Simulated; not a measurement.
# SnSbH2F3: results and run times by method

SnSbH2F3 has 7 atoms, and is taken here as neutral and with spin multiplicity 1. A run at the r²SCAN-D4/def2-SVP level (104 basis functions) finished in 1.8 s, on 2 threads of an Intel Xeon Platinum 8488C (Sapphire Rapids). Every run below took under ten seconds.

Neighbour distances: Sb–F 1.99 to 2.04 Å, Sn–F 2.07 Å, Sb–H 1.68 Å, Sn–H 1.94 Å. No bond of normal length joins SnHF and SbHF2, which come within 2.57 Å. Single points, computed with an electronic-structure code. Each one ran with 2 threads of an Intel Xeon Platinum 8488C (Sapphire Rapids).

| Method | Basis | Energy (hartree) | HOMO–LUMO gap (eV) | Wall time | Notes |
| --- | --- | --- | --- | --- | --- |
| r²SCAN-D4 | def2-SVP (104 functions) | −755.13521 | 3.17 | 1.8 s | no search from other starts; core potential |
| HF | STO-3G (71 functions) | −12509.81711 | – | 1.4 s |  |

No ratio is drawn from the two times, since the runs differ in settings.

The r²SCAN-D4/def2-SVP run was launched with `dft run input.yaml --threads 2 --pin off --max-ram 4350MiB --events-out events.jsonl --progress --plain --runs-dir runs`.

Each time is the wall time of a single run on a host shared with other jobs, which makes it rough. The times of the program are those of a development build of December 2026. Unless noted, its times include a search for a lower state from other starts. Results belong to these settings; their convergence is not shown here.
